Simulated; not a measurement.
# The cost of calculations on C3H10OSn

C3H10OSn (SMILES CC[CH2][SnH-][OH2+]) has 15 atoms, and is taken here as neutral and with spin multiplicity 3, which need not be its ground state. A run at the PBE0/def2-SVPD level (195 basis functions) took 12 s, on 2 threads of an Intel Xeon at 2.7 GHz. Every run below took under a minute.

Neighbour distances include: Sn–O 2.43 Å, Sn–C 2.25 Å, C–C 1.53 Å, Sn–H 1.79 Å. Single point, run with an electronic-structure code. Settings: def2-SVPD (195 functions); unrestricted; core potential. PBE0 took 12 s on 2 threads of an Intel Xeon at 2.7 GHz. Result: energy −409.39462 hartree.

Another geometry was used too. Neighbour distances include: Sn–O 2.53 Å, Sn–C 2.28 Å, C–C 1.53 Å, Sn–H 1.84 Å. Single point, run with an electronic-structure code. Settings: def2-SVP (132 functions); unrestricted; no search from other starts; core potential. r²SCAN-D4 took 4.8 s on 2 threads of an Intel Xeon at 2.7 GHz. Result: energy −409.56643 hartree.

The PBE0/def2-SVPD run was launched with `dft run input.yaml --threads 2 --pin off --max-ram 4350MiB --events-out events.jsonl --progress --plain --runs-dir runs`.

Each time is the wall time of a single run on a shared host, where other jobs can slow it. The program was a development build of December 2026, and later builds may differ in speed. Unless noted, its times include a search for a lower state from other starts. Results belong to these settings; their convergence is not shown here.
